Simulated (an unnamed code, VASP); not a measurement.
# Timings for HgI2: PBE, HSE06 and more

The system is a crystal of composition HgI2.

Starting cell: 6 atoms, space group P4_2/nmc, edges of 4.460, 4.460 and 12.868 Å, angles of 90°, 42.67 Å³ per atom. Relaxations of cell and atoms, computed with the unnamed code. Settings: a 6×6×2 k mesh; no spin polarisation.

| Method | Basis | Relaxed volume (Å³/atom) | Gap (eV) | Wall time | Hardware | Notes |
| --- | --- | --- | --- | --- | --- | --- |
| PBE-D3(BJ) | PAW, 420 eV | 40.16 | 1.08 | 2.1 min | 1 thread, Intel Xeon Platinum 8259CL (Cascade Lake) | also fields on a grid |
| r²SCAN | PAW, 500 eV | 42.85 | 1.56 | 3.1 min | 1 thread, Arm Neoverse V1 |  |

No ratio is drawn from the two times, since the runs differ in hardware and settings.

Another cell: 6 atoms, space group P4_2/nmc, edges of 4.349, 4.349 and 12.291 Å, angles of 90°, 38.75 Å³ per atom. Single point with forces and stress, computed with VASP 6.6.1. Settings: plane waves to 400 eV with PAW (Hg, I); a 3×3×1 k mesh; no spin polarisation. HSE06 result: gap 2.13 eV, pressure 2.3 GPa, largest force 0.201 eV/Å.

HSE06 includes a first step with PBE.

Each step of the HSE06 run was launched with `mpirun -np 1 vasp_std > vasp.out`.

Each time is the wall time of a single run on a host shared with other jobs, which makes it rough. The times of the unnamed code are those of a development build of December 2026. Gaps are read on the k mesh, which can miss the band edges. Results belong to these settings; their convergence is not shown here.
